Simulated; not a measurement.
# ZnBNH4 at 2 levels of theory: results, times and hardware

ZnBNH4 has 7 atoms, and is taken here as neutral and with spin multiplicity 1. A geometry optimisation at the PBE0-D4/def2-TZVP level (134 basis functions) took 72 s, on 2 threads of an Arm Neoverse V2.

Neighbour distances at the start: Zn–N 1.81 Å, B–N 1.33 Å, Zn–H 1.57 Å, B–H 1.23 Å. Geometry optimisation, run with an electronic-structure code. Settings: def2-TZVP (134 functions). PBE0-D4 took 72 s on 2 threads of an Arm Neoverse V2. Result: energy −1861.10541 hartree, dipole 1.98 D.

Neighbour distances at the start: Zn–N 1.84 Å, B–N 1.39 Å, Zn–H 1.52 to 1.53 Å, B–H 1.20 to 1.21 Å. Geometry optimisation, computed with an electronic-structure code. Settings: def2-SVP (79 functions). PBE-D4 took 31 s on 2 threads of an Arm Neoverse V1. Result: energy −1860.71551 hartree, dipole 2.31 D.

The PBE0-D4/def2-TZVP run was launched with `dft run in.yaml --threads 2 --pin off --events-out ev --progress --plain --max-ram 4352MiB`.

Each time is the wall time of a single run on a host shared with other jobs, which makes it rough. The program was a development build of December 2026, and later builds may differ in speed. Unless noted, its times include a search for a lower state from other starts. The results hold for the settings shown, and need not be converged.
